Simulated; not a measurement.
C3H5FGeN2 at 3 levels of theory: results, times and hardware

C3H5FGeN2 (SMILES Fc1nc[c]([GeH3])[nH]1) has 12 atoms, and is taken here as neutral and with spin multiplicity 1. A run at the CCSD(T)/def2-SVP level (141 basis functions) needed 23 s, on 2 threads of an Intel Xeon 6975P-C (Granite Rapids). Every run below took under a minute.

Neighbour distances include: Ge–C 1.94 Å, C–F 1.33 Å, C–N 1.31 to 1.40 Å, C–C 1.39 Å. Single points, computed with an electronic-structure code. Each run used 2 threads of an Intel Xeon 6975P-C (Granite Rapids).

Method   Basis                       Energy (hartree)  Correlation energy (hartree)  Wall time  Notes
MP2      def2-TZVPP (304 functions)  −2401.69920       −1.37735                      11 s       15 frozen orbitals
CCSD(T)  def2-SVP (141 functions)    −2400.87746       −1.19710                      23 s       15 frozen orbitals

No ratio is drawn from the two times, since the runs differ in settings.

Another geometry was used too. Neighbour distances include: Ge–C 1.93 Å, C–F 1.32 Å, C–N 1.29 to 1.38 Å, C–C 1.37 Å. Single point, run with an electronic-structure code. Settings: def2-SVP (141 functions); no search from other starts. r²SCAN-D4 took 2.0 s on 2 threads of an Intel Xeon 6975P-C (Granite Rapids). Result: energy −2402.98208 hartree, HOMO–LUMO gap 5.40 eV.

The CCSD(T)/def2-SVP run was launched with:
    dft run input.yaml --threads 2 --pin off --max-ram 5220MiB --events-out events.jsonl --progress --plain --runs-dir runs

Times are wall-clock times, each measured once on a shared host, where other jobs can slow it. The program was a development build of December 2026, and later builds may differ in speed. Unless noted, its times include a search for a lower state from other starts. Results belong to these settings; their convergence is not shown here.
